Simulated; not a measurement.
# The cost of calculations on GeH3S3Cl

GeH3S3Cl (SMILES [SH][Ge]([SH])([SH])[Cl]) has 8 atoms, and is taken here as neutral and with spin multiplicity 1. A run at the CCSD(T)/def2-TZVPP level (258 basis functions) needed 6.1 min, on 4 threads of an Intel Xeon at 2.5 GHz. Every run below took under ten minutes.

Neighbour distances: Ge–Cl 2.15 Å, Ge–S 2.20 to 2.21 Å, S–H 1.34 Å. Single points, computed with an electronic-structure code. Each run used 4 threads of an Intel Xeon at 2.5 GHz.

| Method | Basis | Energy (hartree) | Correlation energy (hartree) | HOMO–LUMO gap (eV) | Dipole (D) | Wall time | Notes |
| --- | --- | --- | --- | --- | --- | --- | --- |
| LDA | def2-TZVPP (258 functions) | −3725.01104 | – | 3.81 | – | 8.6 s |  |
| BLYP-D4 | def2-TZVPP (258 functions) | −3733.83599 | – | 3.85 | – | 9.1 s |  |
| B97M-V | def2-TZVPP (258 functions) | −3732.96473 | – | 4.64 | – | 23 s |  |
| r²SCAN-D4 | def2-TZVPP (258 functions) | −3733.65983 | – | 4.45 | 1.50 | 17 s | also forces |
| CAM-B3LYP-D4 | def2-TZVPP (258 functions) | −3733.94351 | – | 8.45 | – | 20 s |  |
| HSE06-D4 | def2-TZVPP (258 functions) | −3732.92781 | – | 5.35 | – | 17 s |  |
| PBE0-D4 | def2-TZVPP (258 functions) | −3732.95717 | – | 6.12 | – | 17 s |  |
| B2PLYP | def2-TZVPP (258 functions) | −3732.89340 | – | – | – | 24 s | 29 frozen orbitals |
| MP2 | def2-QZVPP (459 functions) | −3730.78273 | −1.29907 | – | – | 63 s | 29 frozen orbitals |
| RPA@PBE | def2-TZVPP (258 functions) | −3730.89867 | −1.58422 | – | – | 13 s | 29 frozen orbitals |
| CCSD(T) | def2-TZVPP (258 functions) | −3730.47205 | −1.07604 | – | – | 6.1 min | 29 frozen orbitals |

With matching settings and hardware, B2PLYP/def2-TZVPP took about 1.1 times as long as B97M-V/def2-TZVPP, RPA@PBE/def2-TZVPP about 0.58 times and CCSD(T)/def2-TZVPP about 16 times. A ratio under one can come from fewer iterations or a quieter host. No ratio to B97M-V/def2-TZVPP is drawn for MP2/def2-QZVPP, since the runs differ in settings.

The CCSD(T)/def2-TZVPP run was launched with `dft run in.yaml --threads 4 --pin off --events-out ev --progress --plain --max-ram 10444MiB`.

Each time is the wall time of a single run on a shared host, where other jobs can slow it. The program was a development build of December 2026, and later builds may differ in speed. Unless noted, its times include a search for a lower state from other starts. Results belong to these settings; their convergence is not shown here.
